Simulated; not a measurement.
# What PBE and PBE0 cost for PdAg2

PdAg2 has 3 atoms, and is taken here as neutral and with spin multiplicity 3, which need not be its ground state. A run at the PBE0-D4/def2-TZVPD level (120 basis functions) finished in 4.9 s, on 4 threads of an Arm Neoverse V1.

Neighbour distances: Pd–Ag 2.63 to 2.64 Å. Single points, computed with an electronic-structure code. Settings: def2-TZVPD (120 functions); unrestricted; no search from other starts; core potential. Hardware for each run: 4 threads of an Arm Neoverse V1.
- PBE-D4 (started from an earlier run): 2.0 s; energy −421.93909 hartree
- r²SCAN-D4 (started from an earlier run): 5.5 s; energy −422.02243 hartree
- PBE0-D4: 4.9 s; energy −421.86248 hartree

No ratio to PBE-D4 is drawn for r²SCAN-D4 or PBE0-D4, because of different settings or a start from an earlier run.

The PBE0-D4 run was launched with `dft run in.yaml --threads 4 --pin off --events-out ev --progress --plain --max-ram 3916MiB`.

Times are wall-clock times, each measured once on a host shared with other jobs, which makes it rough. The program was a development build of December 2026, and later builds may differ in speed. Results belong to these settings; their convergence is not shown here.
